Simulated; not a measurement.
What LDA and CCSD(T) cost for CH7BGa2

CH7BGa2 has 11 atoms, and is taken here as neutral and with spin multiplicity 1. A run at the CCSD(T)/def2-TZVPP level (256 basis functions) took 4.9 min, on 4 threads of an Arm Neoverse V1.

Neighbour distances include: Ga–Ga 2.45 Å, Ga–C 2.12 Å, Ga–B 2.34 Å, B–C 1.49 Å. Single points, computed with an electronic-structure code. Each run used 4 threads of an Arm Neoverse V1.

Method        Basis                       Energy (hartree)  Correlation energy (hartree)  HOMO–LUMO gap (eV)  Dipole (D)  Wall time  Notes
LDA           def2-TZVPP (256 functions)  −3910.10952       –                             2.76                –           1.8 s
BLYP-D4       def2-TZVPP (256 functions)  −3916.97460       –                             2.81                –           2.8 s
B97M-V        def2-TZVPP (256 functions)  −3916.14687       –                             3.14                –           14 s
r²SCAN-D4     def2-TZVPP (256 functions)  −3916.80468       –                             3.26                1.67        7.5 s      also forces
CAM-B3LYP-D4  def2-TZVPP (256 functions)  −3917.06166       –                             6.73                –           6.5 s
HSE06-D4      def2-TZVPP (256 functions)  −3916.27102       –                             3.82                –           6.0 s
PBE0-D4       def2-TZVPP (256 functions)  −3916.27773       –                             4.58                –           5.5 s
B2PLYP        def2-TZVPP (256 functions)  −3916.06133       –                             –                   –           8.5 s      20 frozen orbitals
MP2           def2-QZVPP (502 functions)  −3914.46068       −1.27333                      –                   –           54 s       20 frozen orbitals
RPA@PBE       def2-TZVPP (256 functions)  −3914.28676       −1.26441                      –                   –           7.5 s      20 frozen orbitals
CCSD(T)       def2-TZVPP (256 functions)  −3913.92780       −0.82401                      –                   –           4.9 min    20 frozen orbitals

With matching settings and hardware, B2PLYP/def2-TZVPP took about 4.9 times as long as LDA/def2-TZVPP, RPA@PBE/def2-TZVPP about 4.3 times and CCSD(T)/def2-TZVPP about 170 times. No ratio to LDA/def2-TZVPP is drawn for r²SCAN-D4/def2-TZVPP or MP2/def2-QZVPP, since the runs differ in settings.

The CCSD(T)/def2-TZVPP run was launched with:
    dft run in.yaml --threads 4 --pin off --events-out ev --progress --plain --max-ram 10444MiB

Each time is the wall time of a single run on a host shared with other jobs, which makes it rough. The times of the program are those of a development build of December 2026. Unless noted, its times include a search for a lower state from other starts. The results hold for the settings shown, and need not be converged.
